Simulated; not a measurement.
# Timings for C11H12Ru: PBE and PBE-QIDH

C11H12Ru has 24 atoms, and is taken here as neutral and with spin multiplicity 3, which need not be its ground state. A run at the PBE-QIDH/def2-SVP level (245 basis functions) finished in 32 s, on one NVIDIA H100 GPU and 2 threads of an AMD EPYC 7R13 (Zen 3). Every run below took under five minutes.

Neighbour distances: Ru–C 2.16 to 2.21 Å, C–C 1.43 to 1.52 Å, C–H 1.10 to 1.12 Å. Single point with forces, computed with an electronic-structure code. Settings: def2-SVP (245 functions); unrestricted; no search from other starts; core potential. PBE-QIDH (11 frozen orbitals) took 32 s on one NVIDIA H100 GPU and 2 threads of an AMD EPYC 7R13 (Zen 3). Result: energy −520.06895 hartree.

The starting geometry is the same as above. Geometry optimisation, run with an electronic-structure code. Settings: def2-SVP (245 functions); unrestricted; no search from other starts; core potential. PBE-D4 took 69 s on one NVIDIA H100 GPU and 2 threads of an AMD EPYC 7R13 (Zen 3). Result: energy −520.43889 hartree, dipole 0.11 D.

The PBE-QIDH run was launched with `dft run in.yaml --threads 2 --pin off --events-out ev --progress --plain --max-ram 22528MiB --backend cuda --devices 0, --max-vram 18GiB`.

Times are wall-clock times, each measured once on a shared host, where other jobs can slow it. Other jobs may have used the GPU too. The program was a development build of December 2026, and later builds may differ in speed. Results belong to these settings; their convergence is not shown here.
